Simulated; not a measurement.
# Timings for C2H8BClSi: BLYP, CCSD(T) and more

C2H8BClSi has 13 atoms, and is taken here as neutral and with spin multiplicity 1. A run at the CCSD(T)/def2-TZVPP level (289 basis functions) needed 4.1 min, on 4 threads of an Arm Neoverse V1.

Neighbour distances include: C–Cl 1.86 Å, B–Cl 2.11 Å, B–Si 2.01 Å, C–C 1.50 Å. Single points, run with an electronic-structure code. Each one ran with 4 threads of an Arm Neoverse V1.

| Method | Basis | Energy (hartree) | Correlation energy (hartree) | HOMO–LUMO gap (eV) | Dipole (D) | Wall time | Notes |
| --- | --- | --- | --- | --- | --- | --- | --- |
| BLYP-D4 | def2-TZVPP (289 functions) | −855.54981 | – | 4.98 | – | 3.0 s |  |
| revPBE-D4 | def2-TZVPP (289 functions) | −855.45961 | – | 5.00 | – | 2.8 s |  |
| B97M-V | def2-TZVPP (289 functions) | −855.42570 | – | 5.55 | – | 13 s |  |
| r²SCAN-D4 | def2-TZVPP (289 functions) | −855.47972 | – | 5.52 | 2.51 | 6.5 s | also forces |
| HSE06-D4 | def2-TZVPP (289 functions) | −855.18025 | – | 6.39 | – | 4.5 s |  |
| PBE0-D4 | def2-TZVPP (289 functions) | −855.20259 | – | 7.18 | – | 4.2 s |  |
| ωB97X-V | def2-TZVPP (289 functions) | −855.46394 | – | 11.70 | – | 11 s |  |
| B2PLYP | def2-TZVPP (289 functions) | −855.24274 | – | – | – | 7.5 s | 13 frozen orbitals |
| MP2 | def2-QZVPP (551 functions) | −854.39932 | −0.83259 | – | – | 39 s | 13 frozen orbitals |
| RPA@PBE | def2-TZVPP (289 functions) | −854.84483 | −1.36511 | – | – | 7.0 s | 13 frozen orbitals |
| CCSD(T) | def2-TZVPP (289 functions) | −854.41923 | −0.87890 | – | – | 4.1 min | 13 frozen orbitals |

At the same numerical settings on the same kind of machine, B2PLYP/def2-TZVPP took about 2.5 times as long as BLYP-D4/def2-TZVPP, RPA@PBE/def2-TZVPP about 2.4 times and CCSD(T)/def2-TZVPP about 82 times. No ratio to BLYP-D4/def2-TZVPP is drawn for r²SCAN-D4/def2-TZVPP or MP2/def2-QZVPP, since the runs differ in settings.

The CCSD(T)/def2-TZVPP run was launched with `dft run in.yaml --threads 4 --pin off --events-out ev --progress --plain --max-ram 10444MiB`.

Each time is the wall time of a single run on a host shared with other jobs, which makes it rough. The program was a development build of December 2026, and later builds may differ in speed. Unless noted, its times include a search for a lower state from other starts. Results belong to these settings; their convergence is not shown here.
